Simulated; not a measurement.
# The cost of calculations on C3H8BNO

C3H8BNO (SMILES CN=C(C)BO) has 14 atoms, and is taken here as neutral and with spin multiplicity 1. A run at the CCSD(T)/def2-TZVPP level (298 basis functions) took 11 min, on 4 threads of an Intel Xeon Platinum 8375C (Ice Lake).

Neighbour distances include: C–N 1.28 to 1.44 Å, B–O 1.36 Å, C–C 1.50 Å, B–C 1.57 Å. Single points, computed with an electronic-structure code. Each run used 4 threads of an Intel Xeon Platinum 8375C (Ice Lake).

| Method | Basis | Energy (hartree) | Correlation energy (hartree) | HOMO–LUMO gap (eV) | Dipole (D) | Wall time | Notes |
| --- | --- | --- | --- | --- | --- | --- | --- |
| LDA | def2-TZVPP (298 functions) | −271.70710 | – | 2.94 | – | 2.6 s |  |
| BLYP-D4 | def2-TZVPP (298 functions) | −274.01127 | – | 3.12 | – | 4.0 s |  |
| B97M-V | def2-TZVPP (298 functions) | −274.07589 | – | 3.80 | – | 12 s |  |
| r²SCAN-D4 | def2-TZVPP (298 functions) | −273.93553 | – | 3.55 | 1.46 | 6.5 s | also forces |
| HSE06-D4 | def2-TZVPP (298 functions) | −273.75754 | – | 4.76 | – | 6.0 s |  |
| PBE0-D4 | def2-TZVPP (298 functions) | −273.77339 | – | 5.55 | – | 5.5 s |  |
| ωB97X-V | def2-TZVPP (298 functions) | −274.01035 | – | 10.24 | – | 10 s |  |
| PBE-QIDH | def2-TZVPP (298 functions) | −273.72533 | – | – | – | 11 s | 6 frozen orbitals |
| MP2 | def2-QZVPP (582 functions) | −273.52618 | −1.11991 | – | – | 54 s | 6 frozen orbitals |
| RPA@PBE | def2-TZVPP (298 functions) | −274.03654 | −1.70526 | – | – | 10 s | 6 frozen orbitals |
| CCSD(T) | def2-TZVPP (298 functions) | −273.52989 | −1.13638 | – | – | 11 min | 6 frozen orbitals |

With matching settings and hardware, PBE-QIDH/def2-TZVPP took about 4.3 times as long as LDA/def2-TZVPP, RPA@PBE/def2-TZVPP about 3.9 times and CCSD(T)/def2-TZVPP about 260 times. No ratio to LDA/def2-TZVPP is drawn for r²SCAN-D4/def2-TZVPP or MP2/def2-QZVPP, since the runs differ in settings.

Times are wall-clock times, each measured once on a shared host, where other jobs can slow it. The times of the program are those of a development build of December 2026. Unless noted, its times include a search for a lower state from other starts. The results hold for the settings shown, and need not be converged.
